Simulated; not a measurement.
Al7: results and run times by method

Al7 has 7 atoms, and is taken here with a charge of +1 and with spin multiplicity 3, which need not be its ground state. A run at the PBE0-D4/def2-TZVP level (259 basis functions) needed 64 s, on 4 threads of an Intel Xeon 6975P-C (Granite Rapids).

Neighbour distances: Al–Al 2.57 to 2.89 Å. Single points, computed with an electronic-structure code. Settings: def2-TZVP (259 functions); unrestricted; no search from other starts. Each one ran with 4 threads of an Intel Xeon 6975P-C (Granite Rapids).

Method     Energy (hartree)  Wall time  Notes
PBE-D4     −1695.92966       11 s       started from an earlier run
r²SCAN-D4  −1696.64917       30 s       started from an earlier run
PBE0-D4    −1696.05612       64 s

No ratio to PBE-D4 is drawn for r²SCAN-D4 or PBE0-D4, because of different settings or a start from an earlier run.

The PBE0-D4 run was launched with:
    dft run in.yaml --threads 4 --pin off --events-out ev --progress --plain --max-ram 4787MiB

Each time is the wall time of a single run on a host shared with other jobs, which makes it rough. The times of the program are those of a development build of December 2026. Results belong to these settings; their convergence is not shown here.
